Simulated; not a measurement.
# CH8Si2Sn: results and run times by method

CH8Si2Sn (SMILES C[SiH]([SiH3])[SnH]) has 12 atoms, and is taken here as neutral and with spin multiplicity 1. A run at the r²SCAN-D4/def2-SVP level (116 basis functions) needed 1.2 s, on 2 threads of an Intel Xeon 6975P-C (Granite Rapids).

Neighbour distances include: Sn–Si 2.62 Å, Si–Si 2.35 Å, Si–C 1.92 Å, Sn–H 1.81 Å. Single points, computed with an electronic-structure code. Hardware for each run: 2 threads of an Intel Xeon 6975P-C (Granite Rapids).

| Method | Basis | Energy (hartree) | Wall time | Notes |
| --- | --- | --- | --- | --- |
| r²SCAN-D4 | def2-SVP (116 functions) | −835.95961 | 1.2 s | no search from other starts; core potential |
| HF | STO-3G (58 functions) | −6576.55028 | 0.36 s |  |

No cost ratio is given, since the runs differ in settings.

The r²SCAN-D4/def2-SVP run was launched with `dft run input.yaml --threads 2 --pin off --max-ram 4350MiB --events-out events.jsonl --progress --plain --runs-dir runs`.

Times are wall-clock times, each measured once on a host shared with other jobs, which makes it rough. The times of the program are those of a development build of December 2026. Unless noted, its times include a search for a lower state from other starts. The results hold for the settings shown, and need not be converged.
